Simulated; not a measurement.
# What PBE and r²SCAN cost for B5P

The system is a crystal of composition B5P. A run at the r²SCAN level (6 atoms, 12×12×6 k mesh) took 35 s, on 1 thread of an Intel Xeon at 2.5 GHz (Skylake/Cascade Lake).

Starting cell: 6 atoms, space group P3m1, edges of 4.188, 4.188 and 3.937 Å, angles of 90°, 90° and 120°, 9.97 Å³ per atom. Relaxation of cell and atoms, computed with an electronic-structure code. Settings: plane waves to 420 eV with PAW; a 5×5×4 k mesh; no spin polarisation. PBE took 31 s on 1 thread of an Intel Xeon at 2.5 GHz (Skylake/Cascade Lake). Result: relaxed volume 9.52 Å³/atom, no gap.

Another cell: 6 atoms, space group P3m1, edges of 3.297, 3.297 and 6.330 Å, angles of 90°, 90° and 120°, 9.93 Å³ per atom. Single point with forces and stress, computed with an electronic-structure code. Settings: plane waves to 500 eV with PAW; a 12×12×6 k mesh; no spin polarisation. r²SCAN took 35 s on 1 thread of an Intel Xeon at 2.5 GHz (Skylake/Cascade Lake). Result: no gap, pressure −1.3 GPa, largest force 0.037 eV/Å.

The r²SCAN run was launched with `dft run input.yaml --threads 1 --pin off --max-ram 2560MiB --backend cpu --events-out ev --progress --plain --runs-dir out`.

Each time is the wall time of a single run on a host shared with other jobs, which makes it rough. The times of the program are those of a development build of December 2026. The results hold for the settings shown, and need not be converged.
